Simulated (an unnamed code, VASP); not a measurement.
# Timings for CaS: PBE, G₀W₀@PBE and more

The system is a crystal of composition CaS. A run at the G₀W₀@PBE level (2 atoms, 6×6×6 k mesh) took 23 s in the unnamed code, on one NVIDIA H100 GPU and 2 threads of an AMD EPYC 7R13 (Zen 3).

Cell: 2 atoms, space group Fm-3m, edges of 4.028 Å, angles of 60°, 23.10 Å³ per atom. Single points, run with the unnamed code. Settings: no spin polarisation.

| Method | Basis | k mesh | Gap (eV) | Pressure (GPa) | Correlation energy (eV/atom) | Wall time | Hardware | Notes |
| --- | --- | --- | --- | --- | --- | --- | --- | --- |
| PBE | PAW, 420 eV | 6×6×6 | 2.36 | 0.5 | – | 0.91 s | 4 threads, Arm Neoverse N1 | also forces, stress and fields on a grid |
| r²SCAN | PAW, 500 eV | 6×6×6 | 2.80 | 0.0 | – | 0.99 s | 2 threads, Arm Neoverse V2 | also forces and stress |
| HF | PAW, 420 eV | 6×6×6 | 9.89 | 6.0 | – | 2.1 min | 1 × NVIDIA H100 + 2 threads, AMD EPYC 7R13 (Zen 3) | also forces, stress and bands on a path |
| HSE06 | PAW, 420 eV | 6×6×6 | 3.41 | 0.1 | – | 72 s | 1 × NVIDIA H100 + 2 threads, AMD EPYC 7R13 (Zen 3) | also forces, stress, bands on a path and fields on a grid |
| PBE0 | PAW, 420 eV | 6×6×6 | 4.11 | 0.0 | – | 50 s | 1 × NVIDIA H100 + 2 threads, AMD EPYC 7R13 (Zen 3) | also forces, stress, bands on a path and fields on a grid |
| RPA@PBE | norm-conserving potentials, 925 eV | 4×4×4 | – | – | −13.468 | 2.2 min | 1 × NVIDIA H100 + 2 threads, AMD EPYC 7R13 (Zen 3) | response to 327 eV, extrapolated |
| G₀W₀@HSE06 | PAW, 420 eV | 6×6×6 | 4.63 | – | – | 44 s | 1 × NVIDIA H100 + 2 threads, AMD EPYC 7R13 (Zen 3) | 342 empty bands; screening to 220 eV; contour deformation |
| G₀W₀@PBE | PAW, 420 eV | 6×6×6 | 4.22 | – | – | 23 s | 1 × NVIDIA H100 + 2 threads, AMD EPYC 7R13 (Zen 3) | 628 empty bands; screening to 300 eV; contour deformation |
| G₀W₀@PBE0 | PAW, 420 eV | 6×6×6 | 4.84 | – | – | 45 s | 1 × NVIDIA H100 + 2 threads, AMD EPYC 7R13 (Zen 3) | 342 empty bands; screening to 220 eV; contour deformation |

No ratio to PBE is drawn for the higher levels, since the runs differ in hardware and settings. The gap is 1.05 eV wider with HSE06 than with PBE. The 4.63 eV of G₀W₀@HSE06 is a quasiparticle gap; its starting point has 3.41 eV.

Starting cell: 2 atoms, space group Fm-3m, edges of 4.021 Å, angles of 60°, 22.98 Å³ per atom. Relaxations of cell and atoms, run with VASP 6.6.1. Settings: no spin polarisation.

| Method | Basis | k mesh | Relaxed volume (Å³/atom) | Gap (eV) | Hardware |
| --- | --- | --- | --- | --- | --- |
| PBEsol | PAW (Ca_sv, S), 600 eV | 8×8×8 | 22.43 | 2.16 | 1 MPI rank, Intel Xeon 6975P-C (Granite Rapids) |
| r²SCAN | PAW (Ca_sv, S), 600 eV | 8×8×8 | 23.22 | 2.82 | 1 MPI rank, Intel Xeon 6975P-C (Granite Rapids) |
| HSE06 | PAW (Ca_sv, S), 500 eV | 6×6×6 | 23.19 | 3.41 | 1 × NVIDIA H100 + 1 MPI rank, AMD EPYC 7R13 (Zen 3) |

The cell relaxes to 23.22 Å³ per atom with r²SCAN, against 22.43 with PBEsol. r²SCAN includes a first step with PBE. HSE06 includes a first relaxation with PBE.

The cell is the same as at the start just above. Single points, computed with VASP 6.6.1. Settings: no spin polarisation.

| Method | Basis | k mesh | Gap (eV) | Pressure (GPa) | Hardware | Notes |
| --- | --- | --- | --- | --- | --- | --- |
| PBE | PAW (Ca_sv, S), 520 eV | 6×6×6 | 2.35 | 1.0 | 1 MPI rank, AMD EPYC 7R13 (Zen 3) |  |
| QSGW@PBE | PAW (Ca_sv_GW, S_GW), 350 eV | 4×4×4 | 4.94 | – | 4 MPI ranks, Intel Xeon Platinum 8488C (Sapphire Rapids) | 220 bands; screening to 160 eV; 5 iterations; PRECFOCK = Fast |
| evGW@PBE | PAW (Ca_sv_GW, S_GW), 350 eV | 4×4×4 | 5.07 | – | 4 MPI ranks, Intel Xeon Platinum 8488C (Sapphire Rapids) | 220 bands; screening to 160 eV; 4 iterations; PRECFOCK = Fast |

The 4.94 eV of QSGW@PBE is a quasiparticle gap; its starting point has 2.35 eV.

Each step of the evGW@PBE run was launched with `mpirun -np 4 vasp_std > vasp.out`.

Each time is the wall time of a single run on a shared host, where other jobs can slow it. Other jobs may have used the GPU too. The times of the unnamed code are those of a development build of December 2026. Gaps are read on the k mesh, which can miss the band edges. Results belong to these settings; their convergence is not shown here.
